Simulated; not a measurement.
# How long does r²SCAN take for Cs2TlBiI6?

The system is a crystal of composition Cs2TlBiI6. A run at the r²SCAN level (10 atoms, 4×4×4 k mesh) took 90 s, on 2 threads of an Arm Neoverse N1.

Cell: 10 atoms, space group Fm-3m, edges of 9.088 Å, angles of 60°, 53.07 Å³ per atom. Single points with forces and stress, computed with an electronic-structure code. Settings: a 4×4×4 k mesh; no spin polarisation.
- PBE (plane waves to 420 eV with PAW): 25 s on 1 thread of an Arm Neoverse V1; gap 1.39 eV, pressure 0.0 GPa, largest force 0.008 eV/Å
- PBEsol (plane waves to 500 eV with PAW; also Bader charges and fields on a grid): 77 s on 2 threads of an Arm Neoverse N1; gap 1.33 eV, pressure −1.0 GPa, largest force 0.064 eV/Å
- r²SCAN (plane waves to 500 eV with PAW; also Bader charges and fields on a grid): 90 s on 2 threads of an Arm Neoverse N1; gap 1.65 eV, pressure −0.4 GPa, largest force 0.051 eV/Å

No ratio to PBE is drawn for r²SCAN, since the runs differ in hardware and settings. From PBEsol to r²SCAN the gap goes from 1.33 to 1.65 eV.

The r²SCAN run was launched with `dft run input.yaml --threads 2 --pin off --max-ram 4096MiB --backend cpu --events-out ev --progress --plain --runs-dir out`.

Each time is the wall time of a single run on a shared host, where other jobs can slow it. The program was a development build of December 2026, and later builds may differ in speed. Gaps are read on the k mesh, which can miss the band edges. The results hold for the settings shown, and need not be converged.
